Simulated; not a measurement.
# The cost of calculations on C3H10GaN

C3H10GaN (SMILES C[CH2][GaH][NH]C) has 15 atoms, and is taken here as neutral and with spin multiplicity 1. A run at the CCSD(T)/def2-SVP level (138 basis functions) needed 17 s, on 4 threads of an Arm Neoverse V2. Every run below took under a minute.

Neighbour distances include: Ga–N 1.83 Å, Ga–C 1.99 Å, C–N 1.45 Å, C–C 1.54 Å. Single points, run with an electronic-structure code. Each run used 4 threads of an Arm Neoverse V2.
- MP2 (def2-TZVPP, 312 functions; 13 frozen orbitals): 4.8 s; energy −2098.17392 hartree, correlation energy −0.98261 hartree
- CCSD(T) (def2-SVP, 138 functions; 13 frozen orbitals): 17 s; energy −2097.65405 hartree, correlation energy −0.90399 hartree

No cost ratio is given, since the runs differ in settings.

Another geometry was used too. Neighbour distances include: Ga–N 1.83 Å, Ga–C 2.04 Å, C–N 1.46 Å, C–C 1.53 Å. Single point, run with an electronic-structure code. Settings: def2-SVP (138 functions); no search from other starts. r²SCAN-D4 took 1.5 s on 4 threads of an Arm Neoverse V2. Result: energy −2099.45239 hartree.

The CCSD(T)/def2-SVP run was launched with `dft run input.yaml --threads 4 --pin off --max-ram 7830MiB --events-out events.jsonl --progress --plain --runs-dir runs`.

Each time is the wall time of a single run on a shared host, where other jobs can slow it. The times of the program are those of a development build of December 2026. Unless noted, its times include a search for a lower state from other starts. Results belong to these settings; their convergence is not shown here.
